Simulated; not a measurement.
# What r²SCAN and PBE0 cost for CH2AlO

CH2AlO (SMILES [CH2+][O][Al]) has 5 atoms, and is taken here with a charge of +1 and with spin multiplicity 3, which need not be its ground state. A run at the PBE0/def2-TZVPD level (138 basis functions) finished in 6.3 s, on 1 thread of an Intel Xeon Platinum 8259CL (Cascade Lake). Every run below took under ten seconds.

Neighbour distances: Al–O 2.01 Å, C–O 1.23 Å, C–H 1.11 Å. Single point, run with an electronic-structure code. Settings: def2-TZVPD (138 functions); unrestricted. PBE0 took 6.3 s on 1 thread of an Intel Xeon Platinum 8259CL (Cascade Lake). Result: energy −356.38219 hartree.

Another geometry was used too. Neighbour distances: Al–O 1.73 Å, C–O 1.26 Å, C–H 1.09 Å. Single point, computed with an electronic-structure code. Settings: def2-SVP (56 functions); unrestricted; no search from other starts. r²SCAN-D4 took 1.7 s on 1 thread of an Intel Xeon Platinum 8259CL (Cascade Lake). Result: energy −356.35163 hartree.

The PBE0/def2-TZVPD run was launched with `dft run input.yaml --threads 1 --pin off --max-ram 2610MiB --events-out events.jsonl --progress --plain --runs-dir runs`.

Times are wall-clock times, each measured once on a host shared with other jobs, which makes it rough. The program was a development build of December 2026, and later builds may differ in speed. Unless noted, its times include a search for a lower state from other starts. The results hold for the settings shown, and need not be converged.
